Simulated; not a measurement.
# Timings for C6H7NO2: r²SCAN, CCSD(T) and more

C6H7NO2 (SMILES C=Cc1coc(OC)n1) has 16 atoms, and is taken here as neutral and with spin multiplicity 1. A run at the CCSD(T)/def2-SVP level (161 basis functions) needed 35 s, on 2 threads of an Intel Xeon 6975P-C (Granite Rapids).

Neighbour distances: C–O 1.32 to 1.43 Å, C–N 1.29 to 1.40 Å, C–C 1.34 to 1.45 Å, C–H 1.09 to 1.10 Å. Single points, computed with an electronic-structure code. Each run used 2 threads of an Intel Xeon 6975P-C (Granite Rapids).

| Method | Basis | Energy (hartree) | Correlation energy (hartree) | Wall time | Notes |
| --- | --- | --- | --- | --- | --- |
| MP2 | def2-TZVPP (377 functions) | −437.19795 | −1.61297 | 16 s | 9 frozen orbitals |
| CCSD(T) | def2-SVP (161 functions) | −436.49474 | −1.41087 | 35 s | 9 frozen orbitals |

No cost ratio is given, since the runs differ in settings.

Another geometry was used too. Neighbour distances: C–O 1.32 to 1.42 Å, C–N 1.29 to 1.38 Å, C–C 1.33 to 1.44 Å, C–H 1.07 to 1.09 Å. Single point, run with an electronic-structure code. Settings: def2-SVP (161 functions); no search from other starts. r²SCAN-D4 took 2.2 s on 2 threads of an Intel Xeon 6975P-C (Granite Rapids). Result: energy −437.44103 hartree, HOMO–LUMO gap 3.80 eV.

The CCSD(T)/def2-SVP run was launched with `dft run input.yaml --threads 2 --pin off --max-ram 5220MiB --events-out events.jsonl --progress --plain --runs-dir runs`.

Each time is the wall time of a single run on a shared host, where other jobs can slow it. The program was a development build of December 2026, and later builds may differ in speed. Unless noted, its times include a search for a lower state from other starts. The results hold for the settings shown, and need not be converged.
